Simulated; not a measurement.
# How long does PBE0 take for Zn5H18O5?

Zn5H18O5 has 28 atoms, and is taken here with a charge of −1 and with spin multiplicity 2. A run at the PBE0-D4/def2-TZVP level (503 basis functions) took 10 s, on one NVIDIA H100 GPU and 2 threads of an AMD EPYC 7R13 (Zen 3). Every run below took under a minute.

Neighbour distances: Zn–Zn 2.62 to 2.66 Å, Zn–O 2.01 to 2.22 Å, Zn–H 1.56 to 1.82 Å, O–H 0.97 to 1.03 Å. No bond of normal length joins Zn3H10O3, ZnH4O and ZnH4O, which come within 1.35 Å. Single points, computed with an electronic-structure code. Settings: def2-TZVP (503 functions); unrestricted; no search from other starts; density fitting. Each one ran with one NVIDIA H100 GPU and 2 threads of an AMD EPYC 7R13 (Zen 3).
- PBE-D4 (started from an earlier run): 11 s; energy −9282.37057 hartree
- PBE0-D4: 10 s; energy −9282.45502 hartree
- r²SCAN0-D4 (started from an earlier run): 12 s; energy −9283.60439 hartree

No ratio to PBE-D4 is drawn for PBE0-D4 or r²SCAN0-D4, because of different settings or a start from an earlier run. The highest filled level lies above zero in at least one run, where the extra charge is then held only by the finite basis.

The PBE0-D4 run was launched with `dft run in.yaml --threads 2 --pin off --events-out ev --progress --plain --max-ram 32768MiB --backend cuda --devices 0, --max-vram 18GiB`.

Each time is the wall time of a single run on a host shared with other jobs, which makes it rough. Other jobs may have used the GPU too. The program was a development build of December 2026, and later builds may differ in speed. Results belong to these settings; their convergence is not shown here.
